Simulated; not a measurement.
# The cost of calculations on AlSi3HCl

AlSi3HCl (SMILES [Cl][Al]1[Si][SiH]=[Si]1) has 6 atoms, and is taken here as neutral and with spin multiplicity 2. A run at the CCSD(T)/def2-SVP level (95 basis functions) needed 20 s, on 2 threads of an Arm Neoverse V2.

Neighbour distances: Al–Cl 2.10 Å, Si–Si 2.24 Å, Al–Si 2.41 Å, Si–H 1.49 Å. Single points, run with an electronic-structure code. Settings: unrestricted. Each run used 2 threads of an Arm Neoverse V2.

| Method | Basis | Energy (hartree) | Correlation energy (hartree) | Dipole (D) | Wall time | Notes |
| --- | --- | --- | --- | --- | --- | --- |
| PBE0 | def2-TZVPD (227 functions) | −1571.13671 | – | 1.43 | 30 s | also forces |
| MP2 | def2-TZVPP (224 functions) | −1569.38244 | −0.55428 | – | 54 s | 25 frozen orbitals |
| CCSD(T) | def2-SVP (95 functions) | −1568.80001 | −0.51432 | – | 20 s | 25 frozen orbitals |

No ratio to PBE0/def2-TZVPD is drawn for MP2/def2-TZVPP or CCSD(T)/def2-SVP, since the runs differ in settings. ⟨S²⟩ of the unrestricted determinant reaches 1.29, against 0.75 for a pure spin state. The T1 diagnostic reaches 0.059, so coupled cluster is less dependable here than usual.

The CCSD(T)/def2-SVP run was launched with `dft run input.yaml --threads 2 --pin off --max-ram 4350MiB --events-out events.jsonl --progress --plain --runs-dir runs`.

Times are wall-clock times, each measured once on a host shared with other jobs, which makes it rough. The times of the program are those of a development build of December 2026. Unless noted, its times include a search for a lower state from other starts. Results belong to these settings; their convergence is not shown here.
